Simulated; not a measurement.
# How long does CCSD(T) take for InSi2H6F?

InSi2H6F (SMILES F[SiH2][InH][SiH3]) has 10 atoms, and is taken here as neutral and with spin multiplicity 1. A run at the CCSD(T)/def2-SVP level (106 basis functions) took 9.9 s, on 2 threads of an Intel Xeon Platinum 8259CL (Cascade Lake). Every run below took under a minute.

Neighbour distances: In–Si 2.59 Å, Si–F 1.64 Å, In–H 1.74 Å, Si–H 1.50 Å. Single points, run with an electronic-structure code. Settings: core potential. Each run used 2 threads of an Intel Xeon Platinum 8259CL (Cascade Lake).

| Method | Basis | Energy (hartree) | Correlation energy (hartree) | HOMO–LUMO gap (eV) | Dipole (D) | Wall time | Notes |
| --- | --- | --- | --- | --- | --- | --- | --- |
| PBE0 | def2-TZVPD (236 functions) | −872.32956 | – | 4.63 | 1.41 | 12 s | also forces |
| MP2 | def2-TZVPP (249 functions) | −870.90964 | −0.79068 | – | – | 7.8 s | 15 frozen orbitals |
| CCSD(T) | def2-SVP (106 functions) | −870.31511 | −0.54176 | – | – | 9.9 s | 15 frozen orbitals |

No ratio to PBE0/def2-TZVPD is drawn for MP2/def2-TZVPP or CCSD(T)/def2-SVP, since the runs differ in settings.

Another geometry was used too. Neighbour distances: In–Si 2.62 to 2.63 Å, Si–F 1.65 Å, In–H 1.84 Å, Si–H 1.47 to 1.48 Å. Single point, computed with an electronic-structure code. Settings: def2-SVP (106 functions); no search from other starts; core potential. r²SCAN-D4 took 1.8 s on 2 threads of an Intel Xeon Platinum 8259CL (Cascade Lake). Result: energy −872.29029 hartree, HOMO–LUMO gap 3.37 eV.

The CCSD(T)/def2-SVP run was launched with `dft run input.yaml --threads 2 --pin off --max-ram 4350MiB --events-out events.jsonl --progress --plain --runs-dir runs`.

Times are wall-clock times, each measured once on a shared host, where other jobs can slow it. The program was a development build of December 2026, and later builds may differ in speed. Unless noted, its times include a search for a lower state from other starts. Results belong to these settings; their convergence is not shown here.
